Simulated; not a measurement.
# GeH4O4: results and run times by method

GeH4O4 has 9 atoms, and is taken here as neutral and with spin multiplicity 1. A run at the CCSD(T)/def2-SVP level (108 basis functions) finished in 8.0 s, on 4 threads of an Arm Neoverse V2, building on an earlier run. Every run below took under ten seconds.

Neighbour distances: Ge–O 1.80 to 1.90 Å, O–O 1.45 Å, O–H 0.98 to 1.02 Å. No bond of normal length joins GeH2O2 and H2O2, which come within 1.64 Å. Single points, computed with an electronic-structure code. Settings: no search from other starts; started from an earlier run. Hardware for each run: 4 threads of an Arm Neoverse V2.

| Method | Basis | Energy (hartree) | Correlation energy (hartree) | HOMO–LUMO gap (eV) | Dipole (D) | Wall time | Notes |
| --- | --- | --- | --- | --- | --- | --- | --- |
| PBE-D4 | def2-TZVP (196 functions) | −2379.79944 | – | 4.20 | 3.22 | 1.6 s | also forces |
| r²SCAN-D4 | def2-TZVP (196 functions) | −2380.25522 | – | 4.71 | – | 2.7 s |  |
| PBE0-D4 | def2-TZVP (196 functions) | −2379.82876 | – | 6.38 | – | 2.5 s |  |
| r²SCAN0-D4 | def2-TZVP (196 functions) | −2380.17610 | – | 6.69 | – | 3.4 s |  |
| ωB97M-V | def2-TZVP (196 functions) | −2380.20735 | – | 10.54 | – | 6.5 s |  |
| CCSD(T) | def2-SVP (108 functions) | −2377.60496 | −1.03379 | – | – | 8.0 s | 13 frozen orbitals |

No ratio to PBE-D4/def2-TZVP is drawn for the higher levels, since the runs differ in settings.

The CCSD(T)/def2-SVP run was launched with `dft run in.yaml --threads 4 --pin off --events-out ev --progress --plain --max-ram 3916MiB`.

Times are wall-clock times, each measured once on a shared host, where other jobs can slow it. The program was a development build of December 2026, and later builds may differ in speed. The results hold for the settings shown, and need not be converged.
